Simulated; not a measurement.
# How long does r²SCAN take for C2LiOS?

C2LiOS (SMILES O=[C+][C]1=[S+][Li-]1) has 5 atoms, and is taken here with a charge of +1 and with spin multiplicity 1. A run at the r²SCAN-D4/def2-SVP level (69 basis functions) finished in 1.8 s, on 1 thread of an Arm Neoverse V1.

Neighbour distances include: C–S 1.63 Å, Li–S 2.45 Å, C–O 1.15 Å, C–C 1.32 Å. Single points, computed with an electronic-structure code. Each one ran with 1 thread of an Arm Neoverse V1.
- r²SCAN-D4 (def2-SVP, 69 functions; no search from other starts): 1.8 s; energy −556.49990 hartree
- HF (STO-3G, 29 functions): 0.16 s; energy −548.91752 hartree

No cost ratio is given, since the runs differ in settings.

The r²SCAN-D4/def2-SVP run was launched with `dft run input.yaml --threads 1 --pin off --max-ram 2610MiB --events-out events.jsonl --progress --plain --runs-dir runs`.

Times are wall-clock times, each measured once on a shared host, where other jobs can slow it. The program was a development build of December 2026, and later builds may differ in speed. Unless noted, its times include a search for a lower state from other starts. Results belong to these settings; their convergence is not shown here.
